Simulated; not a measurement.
# What PBE and RPA@PBE cost for V3

V3 has 3 atoms, and is taken here as neutral and with spin multiplicity 6, which need not be its ground state. A run at the RPA@PBE/def2-TZVP level (135 basis functions) took 3.4 s, on 2 threads of an AMD EPYC 9R45 (Zen 5), building on an earlier run.

Neighbour distances: V–V 1.77 to 2.54 Å. Single points, run with an electronic-structure code. Settings: def2-TZVP (135 functions); unrestricted; no search from other starts; started from an earlier run. Each one ran with 2 threads of an AMD EPYC 9R45 (Zen 5).

| Method | Energy (hartree) | Correlation energy (hartree) | Wall time | Notes |
| --- | --- | --- | --- | --- |
| LDA | −2825.49195 | – | 1.2 s |  |
| PBE-D4 | −2831.21156 | – | 2.4 s |  |
| r²SCAN-D4 | −2831.74838 | – | 13 s |  |
| HF | −2828.41838 | – | 12 s |  |
| CAM-B3LYP-D4 | −2831.86584 | – | 30 s |  |
| PBE0-D4 | −2831.16105 | – | 6.5 s |  |
| r²SCANh-D4 | −2831.68326 | – | 15 s |  |
| RPA@PBE | −2830.05482 | −2.07596 | 3.4 s | 15 frozen orbitals |

No ratio to PBE-D4 is drawn for the higher levels, because of a start from an earlier run. ⟨S²⟩ of the unrestricted determinant reaches 12.39, against 8.75 for a pure spin state.

The RPA@PBE run was launched with `dft run in.yaml --threads 2 --pin off --events-out ev --progress --plain --max-ram 4352MiB`.

Times are wall-clock times, each measured once on a shared host, where other jobs can slow it. The times of the program are those of a development build of December 2026. Results belong to these settings; their convergence is not shown here.
